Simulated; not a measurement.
C2H5AlFLi: results and run times by method

C2H5AlFLi has 10 atoms, and is taken here as neutral and with spin multiplicity 3, which need not be its ground state. A run at the PBE0/def2-TZVPD level (219 basis functions) needed 29 s, on 2 threads of an Arm Neoverse V2. Every run below took under a minute.

Neighbour distances include: Al–F 1.83 Å, Al–C 2.06 Å, Li–Al 2.68 Å, C–C 1.35 Å. Single point, computed with an electronic-structure code. Settings: def2-TZVPD (219 functions); unrestricted. PBE0 took 29 s on 2 threads of an Arm Neoverse V2. Result: energy −428.70258 hartree.

Another geometry was used too. Neighbour distances include: Al–F 1.79 Å, Al–C 2.08 Å, Li–Al 2.73 Å, C–C 1.34 Å. Single point, run with an electronic-structure code. Settings: def2-SVP (94 functions); unrestricted; no search from other starts. r²SCAN-D4 took 6.3 s on 2 threads of an Arm Neoverse V2. Result: energy −428.60603 hartree.

The PBE0/def2-TZVPD run was launched with:
    dft run input.yaml --threads 2 --pin off --max-ram 4350MiB --events-out events.jsonl --progress --plain --runs-dir runs

Each time is the wall time of a single run on a host shared with other jobs, which makes it rough. The program was a development build of December 2026, and later builds may differ in speed. Unless noted, its times include a search for a lower state from other starts. Results belong to these settings; their convergence is not shown here.
